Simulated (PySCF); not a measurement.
# C3H14Ge2OSi at 2 levels of theory: results, times and hardware

C3H14Ge2OSi (SMILES CC(C)[O][GeH]([SiH3])[GeH3]) has 21 atoms, and is taken here as neutral and with spin multiplicity 1. An NMR calculation at the PBE0/pcSseg-1 level (244 basis functions) finished in 54 s in PySCF, on 1 thread of an Arm Neoverse V2. Every run below took under a minute.

Neighbour distances include: Ge–Ge 2.44 Å, Ge–Si 2.38 Å, Ge–O 1.80 Å, C–O 1.41 Å. NMR calculations, computed with PySCF 2.14.0 (with in-house routines). Settings: pcSseg-1 (244 functions); density fitting. Hardware for each run: 1 thread of an Arm Neoverse V2.

| Method | Mean C shielding (ppm) | Mean H shielding (ppm) | HOMO–LUMO gap (eV) | Wall time | Notes |
| --- | --- | --- | --- | --- | --- |
| B97-2 | 142.3 | 28.66 | 6.86 | 50 s |  |
| PBE0 | 142.8 | 28.53 | 7.12 | 54 s | also field gradients |

No ratio is drawn from the two times, since the runs differ in settings.

Each time is the wall time of a single run on a shared host, where other jobs can slow it. The results hold for the settings shown, and need not be converged.
